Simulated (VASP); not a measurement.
# The cost of calculations on Si6HCl

The system is a slab of composition Si6HCl. A run at the r²SCAN level (8 atoms, 9×9×1 k mesh) needed 27 min in VASP, with 1 MPI rank on an Intel Xeon (Emerald Rapids).

Cell: 8 atoms, edges of 3.850, 3.850 and 27.562 Å, angles of 90°, 90° and 120°. Single point with forces, stress and populations, computed with VASP 6.6.1. Settings: plane waves to 440 eV with PAW (Cl, H, Si); a 9×9×1 k mesh; spin-polarised. r²SCAN took 27 min with 1 MPI rank on an Intel Xeon (Emerald Rapids). Result: gap 0.16 eV, largest force 0.240 eV/Å.

The time of r²SCAN includes a first step with PBE, which took 7.3 min.

Another structure of this composition: 8 atoms, edges of 3.868, 3.868 and 25.656 Å, angles of 90°, 90° and 120°. Single point with forces and stress, run with VASP 6.6.1. Settings: plane waves to 400 eV with PAW (Cl, H, Si); a 10×10×1 k mesh; no spin polarisation. PBE took 3.6 min with 1 MPI rank on an Intel Xeon Platinum 8481C (Sapphire Rapids). Result: gap 1.04 eV, largest force 0.279 eV/Å.

Each step of the r²SCAN run was launched with `mpirun -np 1 vasp_std > vasp.out`.

Each time is the wall time of a single run on a shared host, where other jobs can slow it. Gaps lie between the cell's highest filled and lowest empty level on the k mesh. Results belong to these settings; their convergence is not shown here.
